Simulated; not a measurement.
# The cost of calculations on CH3AgNO

CH3AgNO (SMILES NC=O.[Ag+]) has 7 atoms, and is taken here with a charge of +1 and with spin multiplicity 1. A run at the CCSD(T)/def2-TZVPPD level (221 basis functions) took 2.9 min, on 4 threads of an Arm Neoverse V1. Every run below took under five minutes.

Neighbour distances: C–O 1.24 Å, C–N 1.32 Å, N–H 1.01 Å, C–H 1.10 Å. No bond of normal length joins Ag and CH3NO, which come within 3.15 Å. Single points, run with an electronic-structure code. Settings: def2-TZVPPD (221 functions); core potential. Each run used 4 threads of an Arm Neoverse V1.

| Method | Energy (hartree) | Correlation energy (hartree) | HOMO–LUMO gap (eV) | Wall time | Notes |
| --- | --- | --- | --- | --- | --- |
| PBE-D4 | −316.51431 | – | – | 2.7 s |  |
| r²SCAN-D4 | −316.64709 | – | – | 4.6 s |  |
| B3LYP-D4 | −316.75465 | – | – | 2.4 s |  |
| PBE0-D4 | −316.50296 | – | 2.79 | 2.4 s |  |
| ωB97M-V | −316.57608 | – | – | 7.5 s |  |
| CCSD(T) | −316.17413 | −1.24755 | – | 2.9 min | 3 frozen orbitals |

On like hardware and at like settings, r²SCAN-D4 took about 1.7 times as long as PBE-D4, ωB97M-V about 2.8 times and CCSD(T) about 64 times.

The CCSD(T) run was launched with `dft run in.yaml --threads 4 --pin off --events-out ev --progress --plain --max-ram 9574MiB`.

Each time is the wall time of a single run on a shared host, where other jobs can slow it. The program was a development build of December 2026, and later builds may differ in speed. Unless noted, its times include a search for a lower state from other starts. Results belong to these settings; their convergence is not shown here.
